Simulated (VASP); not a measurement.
# How long does HSE06 take for MgReGa2O6?

The system is a crystal of composition MgReGa2O6. A run at the HSE06 level (10 atoms, 3×3×3 k mesh) took 23 min in VASP, with 1 MPI rank on an Intel Xeon (Emerald Rapids).

Cell: 10 atoms, space group Fm-3m, edges of 5.110 Å, angles of 60°, 9.44 Å³ per atom. Single points with forces and stress, computed with VASP 6.6.1. Settings: no spin polarisation.

| Method | Basis | k mesh | Gap (eV) | Pressure (GPa) | Largest force (eV/Å) | Wall time | Hardware | Notes |
| --- | --- | --- | --- | --- | --- | --- | --- | --- |
| PBE | PAW (Ga_d, Mg, O, Re), 600 eV | 4×4×4 | none | 71.2 | 4.694 | 44 s | 1 MPI rank, Intel Xeon |  |
| HSE06 | PAW (Ga_d, Mg, O, Re), 520 eV | 3×3×3 | none | 62.9 | 3.896 | 23 min | 1 MPI rank, Intel Xeon (Emerald Rapids) | PRECFOCK = Fast |

No cost ratio is given, since the runs differ in hardware and settings. The forces show that the atoms are well away from equilibrium. The time of HSE06 includes a first step with PBE, which took 19 s.

Each step of the HSE06 run was launched with `mpirun -np 1 vasp_std > vasp.out`.

Times are wall-clock times, each measured once on a host shared with other jobs, which makes it rough. The 3×3×3 mesh is coarse, and a denser one would cost more. Results belong to these settings; their convergence is not shown here.
